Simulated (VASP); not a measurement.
# How long does r²SCAN take for GaAs?

The system is a periodic cell of composition GaAs. A run at the r²SCAN level (36 atoms, 2×2×3 k mesh) needed 83 min in VASP, with 4 MPI ranks on an Intel Xeon 6975P-C (Granite Rapids).

Cell: 36 atoms, space group P1, edges of 12.198, 12.198 and 8.132 Å, angles of 60°, 23.77 Å³ per atom. Single points with forces and stress, run with VASP 6.6.1. Settings: a 2×2×3 k mesh; no spin polarisation.
- PBE (plane waves to 500 eV with PAW (As, Ga_d); also fields on a grid): 13 min with 4 MPI ranks on an Intel Xeon Platinum 8375C (Ice Lake); gap 0.08 eV, pressure 0.3 GPa, largest force 1.719 eV/Å
- r²SCAN (plane waves to 550 eV with PAW (As, Ga_d)): 83 min with 4 MPI ranks on an Intel Xeon 6975P-C (Granite Rapids); gap 0.52 eV, pressure −2.6 GPa, largest force 1.754 eV/Å

No cost ratio is given, since the runs differ in hardware and settings. The forces show that the atoms are well away from equilibrium. The time of r²SCAN includes a first step with PBE, which took 21 min.

Each step of the r²SCAN run was launched with `mpirun -np 4 vasp_std > vasp.out`.

Each time is the wall time of a single run on a host shared with other jobs, which makes it rough. Gaps are read on the k mesh, which can miss the band edges. The results hold for the settings shown, and need not be converged.
